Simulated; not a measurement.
# C5H7FO3: results and run times by method

C5H7FO3 (SMILES CCC1OC(=O)OC1F) has 16 atoms, and is taken here as neutral and with spin multiplicity 3, which need not be its ground state. A run at the PBE0/def2-SVPD level (248 basis functions) took 39 s, on 4 threads of an Arm Neoverse V1.

Neighbour distances: C–F 1.37 Å, C–O 1.19 to 1.44 Å, C–C 1.51 to 1.53 Å, C–H 1.10 to 1.11 Å. Single point, run with an electronic-structure code. Settings: def2-SVPD (248 functions); unrestricted. PBE0 took 39 s on 4 threads of an Arm Neoverse V1. Result: energy −519.13688 hartree.

Another geometry was used too. Neighbour distances: C–F 1.37 Å, C–O 1.18 to 1.42 Å, C–C 1.52 to 1.55 Å, C–H 1.09 to 1.10 Å. Single point, computed with an electronic-structure code. Settings: def2-SVP (161 functions); unrestricted; no search from other starts. r²SCAN-D4 took 7.2 s on 4 threads of an Arm Neoverse V1. Result: energy −519.38683 hartree.

The PBE0/def2-SVPD run was launched with `dft run input.yaml --threads 4 --pin off --max-ram 7830MiB --events-out events.jsonl --progress --plain --runs-dir runs`.

Times are wall-clock times, each measured once on a shared host, where other jobs can slow it. The program was a development build of December 2026, and later builds may differ in speed. Unless noted, its times include a search for a lower state from other starts. The results hold for the settings shown, and need not be converged.
